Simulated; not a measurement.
# The cost of calculations on Al31CAs32

The system is a supercell of composition Al31CAs32 with a charge of −1 per cell. A run at the HSE06 level (64 atoms, 1×1×1 shifted k mesh) finished in 37 s, on one NVIDIA GB300 GPU and 8 threads of an Arm Neoverse V2. Every run below took under a minute.

Cell: 64 atoms, edges of 11.348 Å, angles of 90°, 22.83 Å³ per atom. Single point with forces, populations and analysis of states, computed with an electronic-structure code. Settings: plane waves to 420 eV with PAW; a 1×1×1 shifted k mesh; no spin polarisation; symmetry off. HSE06 took 37 s on one NVIDIA GB300 GPU and 8 threads of an Arm Neoverse V2. Result: gap 1.10 eV, largest force 0.215 eV/Å.

Starting cell: 64 atoms, edges of 11.348 Å, angles of 90°, 22.83 Å³ per atom. Its atoms' positions may differ from those above. Relaxation of the atoms, run with an electronic-structure code. Further output: populations. Settings: plane waves to 420 eV with PAW; a 1×1×1 shifted k mesh; no spin polarisation; symmetry off. PBEsol took 5.7 s on one NVIDIA GB300 GPU and 8 threads of an Arm Neoverse V2. Result: gap 0.73 eV.

The HSE06 run was launched with `dft run in.yaml --threads 8 --pin off --max-ram 118750MiB --runs-dir r --events-out ev --progress --plain --backend cuda --devices 0,`.

Each time is the wall time of a single run on a shared host, where other jobs can slow it. Other jobs may have used the GPU too. The program was a development build of December 2026, and later builds may differ in speed. Gaps lie between the cell's highest filled and lowest empty level on the k mesh. The results hold for the settings shown, and need not be converged.
